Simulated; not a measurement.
# What r²SCAN and CCSD(T) cost for InSiNH5Cl

InSiNH5Cl (SMILES N[SiH2][InH][Cl]) has 9 atoms, and is taken here as neutral and with spin multiplicity 1. A run at the CCSD(T)/def2-SVP level (101 basis functions) took 7.8 s, on 2 threads of an Intel Xeon Platinum 8259CL (Cascade Lake).

Neighbour distances include: In–Cl 2.40 Å, In–Si 2.57 Å, Si–N 1.72 Å, In–H 1.72 Å. Single points, run with an electronic-structure code. Settings: core potential. Hardware for each run: 2 threads of an Intel Xeon Platinum 8259CL (Cascade Lake).

| Method | Basis | Energy (hartree) | Correlation energy (hartree) | HOMO–LUMO gap (eV) | Dipole (D) | Wall time | Notes |
| --- | --- | --- | --- | --- | --- | --- | --- |
| PBE0 | def2-TZVPD (227 functions) | −997.36957 | – | 5.37 | 2.85 | 9.9 s | also forces |
| MP2 | def2-TZVPP (235 functions) | −995.94612 | −0.81555 | – | – | 7.5 s | 15 frozen orbitals |
| CCSD(T) | def2-SVP (101 functions) | −995.34430 | −0.55219 | – | – | 7.8 s | 15 frozen orbitals |

No ratio to PBE0/def2-TZVPD is drawn for MP2/def2-TZVPP or CCSD(T)/def2-SVP, since the runs differ in settings.

Another geometry was used too. Neighbour distances include: In–Cl 2.34 Å, In–Si 2.61 Å, Si–N 1.72 Å, In–H 1.80 Å. Single point, run with an electronic-structure code. Settings: def2-SVP (101 functions); no search from other starts; core potential. r²SCAN-D4 took 1.8 s on 2 threads of an Intel Xeon Platinum 8259CL (Cascade Lake). Result: energy −997.34864 hartree, HOMO–LUMO gap 3.85 eV.

The CCSD(T)/def2-SVP run was launched with `dft run input.yaml --threads 2 --pin off --max-ram 4350MiB --events-out events.jsonl --progress --plain --runs-dir runs`.

Each time is the wall time of a single run on a shared host, where other jobs can slow it. The program was a development build of December 2026, and later builds may differ in speed. Unless noted, its times include a search for a lower state from other starts. The results hold for the settings shown, and need not be converged.
